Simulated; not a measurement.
The cost of calculations on C2H9BO2Si

C2H9BO2Si (SMILES COBO[SiH2]C) has 15 atoms, and is taken here as neutral and with spin multiplicity 3, which need not be its ground state. A run at the PBE0/def2-SVPD level (202 basis functions) finished in 34 s, on 4 threads of an Arm Neoverse V1.

Neighbour distances include: Si–O 1.69 Å, Si–C 1.86 Å, C–O 1.40 Å, B–O 1.35 to 1.36 Å. Single point, run with an electronic-structure code. Settings: def2-SVPD (202 functions); unrestricted. PBE0 took 34 s on 4 threads of an Arm Neoverse V1. Result: energy −545.60650 hartree.

Another geometry was used too. Neighbour distances include: Si–O 1.63 Å, Si–C 1.90 Å, C–O 1.40 Å, B–O 1.33 to 1.35 Å. Single point, computed with an electronic-structure code. Settings: def2-SVP (133 functions); unrestricted; no search from other starts. r²SCAN-D4 took 4.5 s on 4 threads of an Arm Neoverse V1. Result: energy −545.83777 hartree.

The PBE0/def2-SVPD run was launched with:
    dft run input.yaml --threads 4 --pin off --max-ram 7830MiB --events-out events.jsonl --progress --plain --runs-dir runs

Each time is the wall time of a single run on a host shared with other jobs, which makes it rough. The times of the program are those of a development build of December 2026. Unless noted, its times include a search for a lower state from other starts. The results hold for the settings shown, and need not be converged.
